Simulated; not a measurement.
# Timings for C3H6BeLi: HF and r²SCAN

C3H6BeLi has 11 atoms, and is taken here as neutral and with spin multiplicity 2. A run at the r²SCAN-D4/def2-SVP level (90 basis functions) needed 3.6 s, on 2 threads of an Arm Neoverse V1. Every run below took under ten seconds.

Neighbour distances include: C–C 1.52 Å, Be–C 1.74 to 2.02 Å, Li–C 2.45 Å, Li–Be 2.11 Å. Single points, computed with an electronic-structure code. Settings: unrestricted. Hardware for each run: 2 threads of an Arm Neoverse V1.

| Method | Basis | Energy (hartree) | Wall time | Notes |
| --- | --- | --- | --- | --- |
| r²SCAN-D4 | def2-SVP (90 functions) | −139.90881 | 3.6 s | no search from other starts |
| HF | STO-3G (31 functions) | −137.39031 | 0.20 s |  |

No ratio is drawn from the two times, since the runs differ in settings.

The r²SCAN-D4/def2-SVP run was launched with `dft run input.yaml --threads 2 --pin off --max-ram 4350MiB --events-out events.jsonl --progress --plain --runs-dir runs`.

Each time is the wall time of a single run on a host shared with other jobs, which makes it rough. The program was a development build of December 2026, and later builds may differ in speed. Unless noted, its times include a search for a lower state from other starts. Results belong to these settings; their convergence is not shown here.
